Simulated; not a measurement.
# What PBE and r²SCAN cost for Al

The system is a periodic cell of composition Al. A run at the r²SCAN level (36 atoms, 2×2×2 k mesh) took 4.0 s, on 8 threads of an Arm Neoverse V2.

Cell: 36 atoms, space group Fm-3m, edges of 8.568, 8.568 and 11.424 Å, angles of 60°, 16.47 Å³ per atom. Single points with forces and stress, run with an electronic-structure code. Settings: a 2×2×2 k mesh; no spin polarisation.
- PBE (plane waves to 420 eV with PAW (an earlier set)): 3.8 s on 8 threads of an Arm Neoverse V2; no gap, pressure 0.2 GPa
- PBEsol (plane waves to 420 eV with PAW (an earlier set)): 1.6 s on 8 threads of an Arm Neoverse V2; no gap, pressure −1.3 GPa
- r²SCAN (plane waves to 500 eV with PAW (an earlier set)): 4.0 s on 8 threads of an Arm Neoverse V2; no gap, pressure −2.8 GPa
- r²SCAN (plane waves to 500 eV with PAW (an earlier set)): 2.3 s on one NVIDIA H100 GPU and 2 threads of an AMD EPYC 7R13 (Zen 3); no gap, pressure −2.8 GPa

No ratio to PBE is drawn for r²SCAN (CPU) or r²SCAN (GPU), since the runs differ in hardware or settings.

The r²SCAN (CPU) run was launched with `dft run input.yaml --threads 8 --pin off --max-ram 19783MiB --backend cpu --events-out ev --progress --plain --runs-dir out`.

Each time is the wall time of a single run on a host shared with other jobs, which makes it rough. Other jobs may have used the GPU too. The times of the program are those of a development build of December 2026. The 2×2×2 mesh is coarse, and a denser one would cost more. Results belong to these settings; their convergence is not shown here.
